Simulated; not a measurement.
Timings for Li3Si: PBE and PBE0

Li3Si has 4 atoms, and is taken here with a charge of +1 and with spin multiplicity 1. A run at the PBE0-D4/def2-TZVP level (79 basis functions) finished in 2.6 s, on 4 threads of an Intel Xeon at 2.5 GHz, building on an earlier run. Every run below took under ten seconds.

Neighbour distances: Li–Si 2.50 Å. Single points, computed with an electronic-structure code. Settings: def2-TZVP (79 functions); no search from other starts; started from an earlier run. Each run used 4 threads of an Intel Xeon at 2.5 GHz.

Method   Energy (hartree)  HOMO–LUMO gap (eV)  Wall time
PBE-D4   −311.61513        0.57                2.1 s
PBE0-D4  −311.65478        2.25                2.6 s

No cost ratio is given, because of a start from an earlier run.

The PBE0-D4 run was launched with:
    dft run in.yaml --threads 4 --pin off --events-out ev --progress --plain --max-ram 3916MiB

Times are wall-clock times, each measured once on a host shared with other jobs, which makes it rough. The times of the program are those of a development build of December 2026. The results hold for the settings shown, and need not be converged.
